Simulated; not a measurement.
ZnS: results and run times by method

The system is a crystal of composition ZnS. A run at the HSE06 level (6 atoms, 4×4×4 k mesh) took 1.8 min, on 4 threads of an Arm Neoverse V1.

Cell: 6 atoms, space group R3m, edges of 9.610 Å, angles of 22.8°, 19.57 Å³ per atom. Single points with forces, stress and bands on a path, run with an electronic-structure code. Settings: no spin polarisation. Each run used 4 threads of an Arm Neoverse V1.

Method  Basis        k mesh  Gap (eV)  Pressure (GPa)  Largest force (eV/Å)  Wall time
PBE     PAW, 420 eV  8×8×8   2.19      2.3             0.004                 11 s
r²SCAN  PAW, 500 eV  8×8×8   2.76      0.0             0.003                 18 s
HSE06   PAW, 420 eV  4×4×4   3.43      1.8             0.014                 1.8 min
PBE0    PAW, 420 eV  4×4×4   4.11      1.5             0.014                 1.8 min

No ratio to PBE is drawn for r²SCAN, HSE06 or PBE0, since the runs differ in settings.

Starting cell: 12 atoms, space group R3m, edges of 18.701 Å, angles of 11.6°, 19.21 Å³ per atom. Relaxation of cell and atoms, run with an electronic-structure code. Settings: plane waves to 500 eV with PAW; an 8×8×8 k mesh; no spin polarisation. r²SCAN+rVV10 took 2.3 min on one NVIDIA H100 GPU and 2 threads of an AMD EPYC 7R13 (Zen 3). Result: relaxed volume 19.34 Å³/atom, gap 2.73 eV.

The HSE06 run was launched with:
    dft run input.yaml --threads 4 --pin off --max-ram 5529MiB --backend cpu --events-out ev --progress --plain --runs-dir out

Each time is the wall time of a single run on a shared host, where other jobs can slow it. Other jobs may have used the GPU too. The times of the program are those of a development build of December 2026. Gaps are read on the k mesh, which can miss the band edges. Results belong to these settings; their convergence is not shown here.
